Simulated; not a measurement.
# CuSiOF: results and run times by method

CuSiOF (SMILES O=[Si](F)[Cu]) has 4 atoms, and is taken here as neutral and with spin multiplicity 1. A run at the CCSD(T)/def2-TZVP level (144 basis functions) took 58 s, on 1 thread of an Intel Xeon Platinum 8488C (Sapphire Rapids). Every run below took under a minute.

Neighbour distances: Cu–Si 2.18 Å, Si–F 1.63 Å, Si–O 1.54 Å. Single points, computed with an electronic-structure code. Hardware for each run: 1 thread of an Intel Xeon Platinum 8488C (Sapphire Rapids).

| Method | Basis | Energy (hartree) | Correlation energy (hartree) | HOMO–LUMO gap (eV) | Dipole (D) | Wall time | Notes |
| --- | --- | --- | --- | --- | --- | --- | --- |
| PBE0 | def2-TZVPD (171 functions) | −2104.71604 | – | 4.58 | 7.24 | 7.2 s | also forces |
| CCSD(T) | def2-TZVP (144 functions) | −2103.54779 | −1.22089 | – | – | 58 s | 12 frozen orbitals |

No ratio is drawn from the two times, since the runs differ in settings.

Another geometry was used too. Neighbour distances: Cu–Si 2.23 Å, Si–F 1.65 Å, Si–O 1.51 Å. Single point, run with an electronic-structure code. Settings: def2-SVP (77 functions); no search from other starts. r²SCAN-D4 took 1.6 s on 1 thread of an Intel Xeon Platinum 8488C (Sapphire Rapids). Result: energy −2104.55299 hartree.

The CCSD(T)/def2-TZVP run was launched with `dft run input.yaml --threads 1 --pin off --max-ram 2610MiB --events-out events.jsonl --progress --plain --runs-dir runs`.

Times are wall-clock times, each measured once on a host shared with other jobs, which makes it rough. The program was a development build of December 2026, and later builds may differ in speed. Unless noted, its times include a search for a lower state from other starts. The results hold for the settings shown, and need not be converged.
